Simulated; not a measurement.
# CAlOTe at 2 levels of theory: results, times and hardware

CAlOTe has 4 atoms, and is taken here with a charge of −1 and with spin multiplicity 3, which need not be its ground state. A run at the r²SCAN-D4/def2-SVPD level (102 basis functions) took 7.2 s, on 1 thread of an Arm Neoverse V2. Every run below took under ten seconds.

Neighbour distances include: Al–Te 2.56 Å, C–Te 2.31 Å, Al–O 1.71 Å, Al–C 2.45 Å. Single points, computed with an electronic-structure code. Settings: unrestricted. Each one ran with 1 thread of an Arm Neoverse V2.
- r²SCAN-D4 (def2-SVPD, 102 functions; no search from other starts; core potential): 7.2 s; energy −623.62969 hartree
- HF (STO-3G, 46 functions): 3.9 s; energy −6897.19825 hartree

No cost ratio is given, since the runs differ in settings.

The r²SCAN-D4/def2-SVPD run was launched with `dft run input.yaml --threads 1 --pin off --max-ram 2610MiB --events-out events.jsonl --progress --plain --runs-dir runs`.

Each time is the wall time of a single run on a host shared with other jobs, which makes it rough. The program was a development build of December 2026, and later builds may differ in speed. Unless noted, its times include a search for a lower state from other starts. Results belong to these settings; their convergence is not shown here.
